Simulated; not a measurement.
Timings for Na8H7: PBE, CCSD(T) and more

Na8H7 has 15 atoms, and is taken here with a charge of +1 and with spin multiplicity 1. A run at the CCSD(T)/def2-SVP level (155 basis functions) took 2.7 min, on 4 threads of an Arm Neoverse V2, building on an earlier run. Every run below took under five minutes.

Neighbour distances: Na–Na 3.11 to 4.01 Å, Na–H 1.92 to 2.22 Å. Single points, run with an electronic-structure code. Settings: no search from other starts; started from an earlier run. Each run used 4 threads of an Arm Neoverse V2.

Method     Basis                      Energy (hartree)  Correlation energy (hartree)  HOMO–LUMO gap (eV)  Wall time  Notes
PBE-D4     def2-TZVP (298 functions)  −1301.47570       –                             2.36                8.0 s      also forces
r²SCAN-D4  def2-TZVP (298 functions)  −1302.17805       –                             3.40                16 s
HSE06-D4   def2-TZVP (298 functions)  −1301.55978       –                             3.31                12 s
PBE0-D4    def2-TZVP (298 functions)  −1301.60329       –                             4.02                17 s
ωB97M-V    def2-TZVP (298 functions)  −1302.27481       –                             6.93                37 s
MP2        def2-TZVP (298 functions)  −1300.26741       −1.47508                      –                   12 s       8 frozen orbitals
CCSD(T)    def2-SVP (155 functions)   −1298.53753       −0.21728                      –                   2.7 min    8 frozen orbitals

No ratio to PBE-D4/def2-TZVP is drawn for the higher levels, since the runs differ in settings.

The CCSD(T)/def2-SVP run was launched with:
    dft run in.yaml --threads 4 --pin off --events-out ev --progress --plain --max-ram 4787MiB

Times are wall-clock times, each measured once on a host shared with other jobs, which makes it rough. The program was a development build of December 2026, and later builds may differ in speed. The results hold for the settings shown, and need not be converged.
